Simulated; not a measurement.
# The cost of calculations on InBNH5

InBNH5 has 8 atoms, and is taken here as neutral and with spin multiplicity 1. A run at the CCSD(T)/def2-TZVPP level (182 basis functions) needed 65 s, on 2 threads of an Arm Neoverse V1.

Neighbour distances include: In–N 1.94 Å, In–B 2.46 Å, B–N 1.57 Å, In–H 1.66 to 1.97 Å. Single points, computed with an electronic-structure code. Settings: def2-TZVPP (182 functions); core potential. Each run used 2 threads of an Arm Neoverse V1.

| Method | Energy (hartree) | Correlation energy (hartree) | HOMO–LUMO gap (eV) | Wall time | Notes |
| --- | --- | --- | --- | --- | --- |
| PBE-D4 | −272.61787 | – | – | 2.2 s |  |
| r²SCAN-D4 | −272.74873 | – | – | 4.4 s |  |
| B3LYP-D4 | −272.81088 | – | – | 3.0 s |  |
| PBE0-D4 | −272.62485 | – | 4.48 | 2.8 s |  |
| ωB97M-V | −272.62376 | – | – | 11 s |  |
| CCSD(T) | −271.89998 | −0.68213 | – | 65 s | 6 frozen orbitals |

On like hardware and at like settings, r²SCAN-D4 took about 2.0 times as long as PBE-D4, ωB97M-V about 5.0 times and CCSD(T) about 29 times.

The CCSD(T) run was launched with `dft run in.yaml --threads 2 --pin off --events-out ev --progress --plain --max-ram 4352MiB`.

Each time is the wall time of a single run on a shared host, where other jobs can slow it. The program was a development build of December 2026, and later builds may differ in speed. Unless noted, its times include a search for a lower state from other starts. Results belong to these settings; their convergence is not shown here.
